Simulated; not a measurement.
# How long does PBE-QIDH take for In7Sb7H20?

In7Sb7H20 has 34 atoms, and is taken here with a charge of −1 and with spin multiplicity 2. A run at the PBE-QIDH/def2-SVP level (464 basis functions) finished in 43 s, on one NVIDIA H100 GPU and 2 threads of an AMD EPYC 7R13 (Zen 3), building on an earlier run. Every run below took under a minute.

Neighbour distances: In–Sb 2.83 to 2.96 Å, Sb–H 1.72 Å, In–H 1.73 to 1.74 Å. Single points, run with an electronic-structure code. Settings: def2-SVP (464 functions); unrestricted; no search from other starts; density fitting; core potential. Each one ran with one NVIDIA H100 GPU and 2 threads of an AMD EPYC 7R13 (Zen 3).

| Method | Energy (hartree) | Wall time | Notes |
| --- | --- | --- | --- |
| PBE-D4 | −3024.91744 | 14 s | started from an earlier run |
| PBE0-D4 | −3025.02510 | 24 s |  |
| PBE-QIDH | −3021.02208 | 43 s | 56 frozen orbitals; started from an earlier run |

No ratio to PBE-D4 is drawn for PBE0-D4 or PBE-QIDH, because of different settings or a start from an earlier run. The highest filled level lies above zero in at least one run, where the extra charge is then held only by the finite basis.

The PBE-QIDH run was launched with `dft run in.yaml --threads 2 --pin off --events-out ev --progress --plain --max-ram 32768MiB --backend cuda --devices 0, --max-vram 18GiB`.

Each time is the wall time of a single run on a host shared with other jobs, which makes it rough. Other jobs may have used the GPU too. The program was a development build of December 2026, and later builds may differ in speed. The results hold for the settings shown, and need not be converged.
